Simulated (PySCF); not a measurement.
# C2H3CeN: results and run times by method

C2H3CeN has 7 atoms, and is taken here with a charge of +2 and with spin multiplicity 1. A run at the ωB97X level (88 basis functions) took 4.6 s in PySCF, on 2 threads of an Arm Neoverse V1, building on an earlier run. Every run below took under ten seconds.

Neighbour distances: Ce–N 2.54 Å, C–N 1.16 Å, C–C 1.44 Å, C–H 1.10 Å. Single points with forces, computed with PySCF 2.14.0. Settings: Ce lcecp-0-SVP with ECP48, N def2-SVP, C def2-SVP, H def2-SVP (88 functions); density fitting; 2 f electrons in the core, outside the multiplicity; started from an earlier run. Hardware for each run: 2 threads of an Arm Neoverse V1.
- PBE: 4.2 s; energy −158.64228 hartree, HOMO–LUMO gap 5.74 eV
- ωB97X: 4.6 s; energy −158.77707 hartree, HOMO–LUMO gap 12.29 eV

No ratio is drawn from the two times, because of a start from an earlier run.

The ωB97X run was launched with `OMP_NUM_THREADS=2 python run.py`.

Each time is the wall time of a single run on a shared host, where other jobs can slow it. The results hold for the settings shown, and need not be converged.
